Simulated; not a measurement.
Timings for C2H5B2: HF and r²SCAN

C2H5B2 (SMILES BC=C=[BH2-]) has 9 atoms, and is taken here with a charge of −1 and with spin multiplicity 1. A run at the r²SCAN-D4/def2-SVPD level (120 basis functions) needed 3.3 s, on 2 threads of an Arm Neoverse N1. Every run below took under ten seconds.

Neighbour distances: C–C 1.35 Å, B–C 1.41 to 1.50 Å, C–H 1.12 Å, B–H 1.19 to 1.21 Å. Single points, run with an electronic-structure code. Each one ran with 2 threads of an Arm Neoverse N1.

Method     Basis                      Energy (hartree)  HOMO–LUMO gap (eV)  Wall time  Notes
r²SCAN-D4  def2-SVPD (120 functions)  −128.69883        2.00                3.3 s      no search from other starts
HF         STO-3G (25 functions)      −126.25290        –                   0.18 s

No cost ratio is given, since the runs differ in settings. The highest filled level lies above zero in at least one run, where the extra charge is then held only by the finite basis.

The r²SCAN-D4/def2-SVPD run was launched with:
    dft run input.yaml --threads 2 --pin off --max-ram 4350MiB --events-out events.jsonl --progress --plain --runs-dir runs

Times are wall-clock times, each measured once on a shared host, where other jobs can slow it. The program was a development build of December 2026, and later builds may differ in speed. Unless noted, its times include a search for a lower state from other starts. Results belong to these settings; their convergence is not shown here.
